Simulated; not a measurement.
# SiCl at 10 levels of theory: results, times and hardware

SiCl has 2 atoms, and is taken here with a charge of −1 and with spin multiplicity 1. A run at the CCSD(T)/def2-TZVPP level (84 basis functions) finished in 1.9 s, on 1 thread of an Intel Xeon Platinum 8259CL (Cascade Lake).

Neighbour distances: Si–Cl 2.25 Å. Single points, run with an electronic-structure code. Settings: def2-TZVPP (84 functions). Each run used 1 thread of an Intel Xeon Platinum 8259CL (Cascade Lake).

| Method | Energy (hartree) | Correlation energy (hartree) | Wall time | Notes |
| --- | --- | --- | --- | --- |
| PBE | −749.35172 | – | 1.5 s |  |
| SVWN5 | −747.05580 | – | 1.0 s |  |
| r²SCAN | −749.62208 | – | 3.3 s |  |
| HF | −748.41098 | – | 0.54 s |  |
| B3LYP | −749.72327 | – | 1.4 s |  |
| PBE0-D4 | −749.41298 | – | 1.4 s |  |
| ωB97M-V | −749.64786 | – | 3.3 s |  |
| B2PLYP | −749.43497 | – | 1.6 s | 10 frozen orbitals |
| MP2 | −748.69973 | −0.28874 | 1.4 s | 10 frozen orbitals |
| CCSD(T) | −748.75092 | −0.33993 | 1.9 s | 10 frozen orbitals |

With matching settings and hardware, B2PLYP took about 0.49 times as long as ωB97M-V. A ratio under one can come from fewer iterations or a quieter host. No ratio to ωB97M-V is drawn for MP2 or CCSD(T), because of different settings or searches for a lower state. MP2 gives 85 % of the correlation energy of CCSD(T).

The CCSD(T) run was launched with `dft run run.yaml --threads 1 --pin off --max-ram 3480MiB --events-out events.jsonl --progress --plain --runs-dir runs`.

Times are wall-clock times, each measured once on a host shared with other jobs, which makes it rough. The times of the program are those of a development build of December 2026. Unless noted, its times include a search for a lower state from other starts. Results belong to these settings; their convergence is not shown here.
